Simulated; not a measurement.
Timings for Ge2Si7H14O: PBE, CCSD(T) and more

Ge2Si7H14O has 24 atoms, and is taken here as neutral and with spin multiplicity 1. A run at the CCSD(T)/def2-TZVPP level finished in 90 s, on one NVIDIA H100 GPU and 4 threads of an AMD EPYC 7R13 (Zen 3). Every run below took under five minutes.

Neighbour distances include: Ge–Ge 2.47 Å, Ge–Si 2.39 to 2.40 Å, Ge–O 1.80 Å, Si–Si 2.35 Å. Single points, run with an electronic-structure code. Settings: def2-TZVPP. Each run used one NVIDIA H100 GPU and 4 threads of an AMD EPYC 7R13 (Zen 3).

Method     Energy (hartree)  Dipole (D)  Wall time  Notes
LDA        −6249.29787       1.05        4.8 s      also forces
PBE-D4     −6262.59820       0.99        4.8 s      also forces
B97M-V     −6263.01316       1.02        7.8 s      also forces
r²SCAN-D4  −6264.09872       1.05        5.6 s      also forces
B3LYP-D4   −6264.61002       1.10        6.2 s      also forces
PBE0-D4    −6262.90928       1.10        6.3 s      also forces
ωB97M-V    −6263.88436       1.13        10 s       also forces
B2PLYP     −6262.56798       –           4.8 s
MP2        −6257.78348       –           3.2 s
CCSD(T)    −6257.98623       –           90 s

No ratio to PBE-D4 is drawn for the higher levels, because of different settings or a GPU on a shared host.

Times are wall-clock times, each measured once on a shared host, where other jobs can slow it. Other jobs may have used the GPU too. The program was a development build of December 2026, and later builds may differ in speed. Unless noted, its times include a search for a lower state from other starts. The results hold for the settings shown, and need not be converged.
